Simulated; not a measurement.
# C2H10AlP at 3 levels of theory: results, times and hardware

C2H10AlP has 14 atoms, and is taken here with a charge of +1 and with spin multiplicity 2. A run at the PBE0-D4/def2-TZVP level (196 basis functions) took 7.0 s, on 4 threads of an Arm Neoverse V1, building on an earlier run. Every run below took under a minute.

Neighbour distances include: Al–P 2.47 Å, C–P 1.84 Å, P–H 1.43 Å, Al–H 1.61 to 1.62 Å. Single points, computed with an electronic-structure code. Settings: def2-TZVP (196 functions); unrestricted; no search from other starts; started from an earlier run. Each run used 4 threads of an Arm Neoverse V1.
- PBE-D4: 4.3 s; energy −665.29576 hartree
- r²SCAN-D4: 11 s; energy −665.60164 hartree
- PBE0-D4: 7.0 s; energy −665.35867 hartree

No ratio to PBE-D4 is drawn for r²SCAN-D4 or PBE0-D4, because of a start from an earlier run.

The PBE0-D4 run was launched with `dft run in.yaml --threads 4 --pin off --events-out ev --progress --plain --max-ram 3916MiB`.

Times are wall-clock times, each measured once on a shared host, where other jobs can slow it. The times of the program are those of a development build of December 2026. The results hold for the settings shown, and need not be converged.
